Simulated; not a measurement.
# What PBE and HSE06 cost for ZnSnN2

The system is a periodic cell of composition ZnSnN2. A run at the HSE06 level (32 atoms, 2×2×2 k mesh) needed 6.1 min, on 8 threads of an Arm Neoverse V2. Every run below took under ten minutes.

Cell: 32 atoms, space group Pm, edges of 11.480, 6.859 and 5.508 Å, angles of 90°, 90.1° and 90°, 13.55 Å³ per atom. Single points, run with an electronic-structure code. Settings: plane waves to 420 eV with PAW; no spin polarisation. Hardware for each run: 8 threads of an Arm Neoverse V2.

| Method | k mesh | Gap (eV) | Wall time | Notes |
| --- | --- | --- | --- | --- |
| PBE | 3×5×6 | none | 64 s |  |
| HSE06 | 2×2×2 | 0.08 | 6.1 min | also analysis of states |

No cost ratio is given, since the runs differ in settings.

The HSE06 run was launched with `dft run input.yaml --threads 8 --pin off --max-ram 32768MiB --backend cpu --events-out ev --progress --plain --runs-dir out`.

Times are wall-clock times, each measured once on a host shared with other jobs, which makes it rough. The program was a development build of December 2026, and later builds may differ in speed. Gaps are read on the k mesh, which can miss the band edges. The results hold for the settings shown, and need not be converged.
